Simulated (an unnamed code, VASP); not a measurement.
# How long does r²SCAN take for O2?

The system is a slab of composition O2. A run at the r²SCAN level (2 atoms, 9×9×3 k mesh) took 34 s in VASP, with 1 MPI rank on an Intel Xeon Platinum 8259CL (Cascade Lake).

Cell: 2 atoms, edges of 1.776, 1.776 and 9.106 Å, angles of 90°. Single point with forces, stress and fields on a grid, run with VASP 6.6.1. Settings: plane waves to 520 eV with PAW (O); a 9×9×3 k mesh; no spin polarisation. r²SCAN took 34 s with 1 MPI rank on an Intel Xeon Platinum 8259CL (Cascade Lake). Result: no gap, largest force 0.013 eV/Å.

The time of r²SCAN includes a first step with PBE, which took 5.2 s.

Another structure of this composition: 2 atoms, edges of 4.671, 4.671 and 29.384 Å, angles of 90°, 90° and 120°. Single point with forces, populations and fields on a grid, computed with the unnamed code. Settings: plane waves to 420 eV with PAW; a 6×6×1 k mesh; spin-polarised; PBE. Result: gap 0.99 eV, largest force 0.193 eV/Å.

Each step of the r²SCAN run was launched with `mpirun -np 1 vasp_std > vasp.out`.

Each time is the wall time of a single run on a shared host, where other jobs can slow it. Gaps lie between the cell's highest filled and lowest empty level on the k mesh. Some runs may not have reached the lowest state. The results hold for the settings shown, and need not be converged.
